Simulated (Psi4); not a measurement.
# InNH2Cl at 2 levels of theory: results, times and hardware

InNH2Cl (SMILES [NH2][In][Cl]) has 5 atoms, and is taken here as neutral and with spin multiplicity 4, which need not be its ground state. A run at the CAM-B3LYP/STO-6G level (43 basis functions) needed 7.5 s in Psi4, on 1 thread of an Intel Xeon 6975P-C (Granite Rapids). Every run below took under ten seconds.

Neighbour distances: In–Cl 2.37 Å, In–N 2.07 Å, N–H 1.01 to 1.02 Å. Single points, run with Psi4 1.11. Settings: unrestricted.
- MOHLYP (3-21G, 59 functions; also forces): 7.8 s on 1 thread of an AMD EPYC 9R45 (Zen 5); energy −6225.02981 hartree, dipole 5.35 D
- CAM-B3LYP (STO-6G, 43 functions): 7.5 s on 1 thread of an Intel Xeon 6975P-C (Granite Rapids); energy −6229.16524 hartree, dipole 6.59 D

No cost ratio is given, since the runs differ in hardware and settings.

The CAM-B3LYP/STO-6G run was launched with `python job.py`.

Each time is the wall time of a single run on a host shared with other jobs, which makes it rough. Results belong to these settings; their convergence is not shown here.
